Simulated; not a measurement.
# What HF and r²SCAN cost for SnGeH2F2

SnGeH2F2 (SMILES [F][Ge]([F])=[SnH2]) has 6 atoms, and is taken here as neutral and with spin multiplicity 3, which need not be its ground state. A run at the r²SCAN-D4/def2-SVP level (96 basis functions) finished in 2.6 s, on 1 thread of an AMD EPYC 9R45 (Zen 5). Every run below took under ten seconds.

Neighbour distances: Sn–Ge 2.90 Å, Ge–F 1.83 to 2.01 Å, Sn–H 2.05 to 2.06 Å. Single points, run with an electronic-structure code. Settings: unrestricted. Each run used 1 thread of an AMD EPYC 9R45 (Zen 5).

| Method | Basis | Energy (hartree) | Wall time | Notes |
| --- | --- | --- | --- | --- |
| r²SCAN-D4 | def2-SVP (96 functions) | −2491.71712 | 2.6 s | no search from other starts; core potential |
| HF | STO-3G (57 functions) | −8212.06376 | 1.6 s |  |

No ratio is drawn from the two times, since the runs differ in settings. ⟨S²⟩ of the unrestricted determinant reaches 2.17, against 2.00 for a pure spin state.

The r²SCAN-D4/def2-SVP run was launched with `dft run input.yaml --threads 1 --pin off --max-ram 2610MiB --events-out events.jsonl --progress --plain --runs-dir runs`.

Each time is the wall time of a single run on a shared host, where other jobs can slow it. The times of the program are those of a development build of December 2026. Unless noted, its times include a search for a lower state from other starts. The results hold for the settings shown, and need not be converged.
